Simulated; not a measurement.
# What HF and r²SCAN cost for C4H8BGa

C4H8BGa (SMILES [BH2][Ga]([CH3])[CH2]C#C) has 14 atoms, and is taken here as neutral and with spin multiplicity 1. A run at the r²SCAN-D4/def2-SVP level (142 basis functions) took 1.3 s, on 2 threads of an Intel Xeon 6975P-C (Granite Rapids). Every run below took under ten seconds.

Neighbour distances include: Ga–C 2.06 to 2.09 Å, Ga–B 2.12 Å, C–C 1.20 to 1.44 Å, C–H 1.05 to 1.10 Å. Single points, computed with an electronic-structure code. Each one ran with 2 threads of an Intel Xeon 6975P-C (Granite Rapids).

| Method | Basis | Energy (hartree) | HOMO–LUMO gap (eV) | Wall time | Notes |
| --- | --- | --- | --- | --- | --- |
| r²SCAN-D4 | def2-SVP (142 functions) | −2106.31352 | 2.86 | 1.3 s | no search from other starts |
| HF | STO-3G (51 functions) | −2079.40085 | – | 0.50 s |  |

No ratio is drawn from the two times, since the runs differ in settings.

The r²SCAN-D4/def2-SVP run was launched with `dft run input.yaml --threads 2 --pin off --max-ram 5220MiB --events-out events.jsonl --progress --plain --runs-dir runs`.

Each time is the wall time of a single run on a shared host, where other jobs can slow it. The program was a development build of December 2026, and later builds may differ in speed. Unless noted, its times include a search for a lower state from other starts. Results belong to these settings; their convergence is not shown here.
